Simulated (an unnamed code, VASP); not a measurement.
# The cost of calculations on Si23AsHO48

The system is a supercell of composition Si23AsHO48. A run at the HSE06 level (73 atoms, 1×1×1 k mesh) needed 12 s in the unnamed code, on one NVIDIA H100 GPU and 4 threads of an AMD EPYC 7R13 (Zen 3), building on an earlier run.

Cell: 73 atoms, edges of 10.042, 10.042 and 11.019 Å, angles of 90°, 90° and 120°, 13.18 Å³ per atom. Single points with forces, run with the unnamed code. Settings: no spin polarisation. Each run used one NVIDIA H100 GPU and 4 threads of an AMD EPYC 7R13 (Zen 3).

| Method | Basis | k mesh | Gap (eV) | Largest force (eV/Å) | Wall time | Notes |
| --- | --- | --- | --- | --- | --- | --- |
| PBE | PAW (an earlier set), 420 eV | 2×2×2 shifted | 4.93 | 0.037 | 8.7 s | started from an earlier run; also populations and analysis of states |
| r²SCAN | PAW (an earlier set), 500 eV | 1×1×1 | 5.17 | 0.695 | 3.8 s |  |
| HSE06 | PAW (an earlier set), 420 eV | 1×1×1 | 6.10 | 0.928 | 12 s | started from an earlier run; also populations and analysis of states |

No ratio to PBE is drawn for r²SCAN or HSE06, since the runs differ in settings.

The cell is the same as above. Single points with forces and stress, computed with VASP 6.6.1. Settings: a 1×1×1 k mesh; no spin polarisation.

| Method | Basis | Gap (eV) | Pressure (GPa) | Largest force (eV/Å) | Hardware | Notes |
| --- | --- | --- | --- | --- | --- | --- |
| PBE | PAW (As, H, O, Si), 520 eV | 4.65 | 0.8 | 0.261 | 1 MPI rank, Intel Xeon |  |
| r²SCAN | PAW (As, H, O, Si), 580 eV | 5.15 | −4.6 | 0.498 | 1 MPI rank, Intel Xeon |  |
| HSE06 | PAW (As, H, O, Si), 520 eV | 6.09 | −4.7 | 0.729 | 1 × NVIDIA H100 + 4 MPI ranks, AMD EPYC 7R13 (Zen 3) | PRECFOCK = Fast |

From PBE to HSE06 the gap goes from 4.65 to 6.09 eV.

Each step of the HSE06 (VASP) run was launched with `mpirun -np 4 vasp_gam > vasp.out`.

Times are wall-clock times, each measured once on a host shared with other jobs, which makes it rough. Other jobs may have used the GPU too. The times of the unnamed code are those of a development build of December 2026. Gaps lie between the cell's highest filled and lowest empty level on the k mesh. The 1×1×1 mesh is coarse, and a denser one would cost more. The results hold for the settings shown, and need not be converged.
